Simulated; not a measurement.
# The cost of calculations on CaZn

The system is a crystal of composition CaZn. A relaxation of cell and atoms at the r²SCAN level (4 atoms, 12×12×10 k mesh) took 2.5 min, on 4 threads of an Arm Neoverse V1. Every run below took under five minutes.

Starting cell: 4 atoms, space group Cmcm, edges of 5.982, 5.982 and 4.450 Å, angles of 90°, 90° and 138.9°, 26.19 Å³ per atom. Relaxations of cell and atoms, computed with an electronic-structure code. Settings: a 12×12×10 k mesh; no spin polarisation.
- PBE (plane waves to 420 eV with PAW): 2.4 min on 1 thread of an Arm Neoverse V2; relaxed volume 26.61 Å³/atom, no gap
- r²SCAN (plane waves to 500 eV with PAW): 2.5 min on 4 threads of an Arm Neoverse V1; relaxed volume 26.15 Å³/atom, no gap

No cost ratio is given, since the runs differ in hardware and settings.

The r²SCAN run was launched with `dft run input.yaml --threads 4 --pin off --max-ram 8192MiB --backend cpu --events-out ev --progress --plain --runs-dir out`.

Times are wall-clock times, each measured once on a host shared with other jobs, which makes it rough. The times of the program are those of a development build of December 2026. The results hold for the settings shown, and need not be converged.
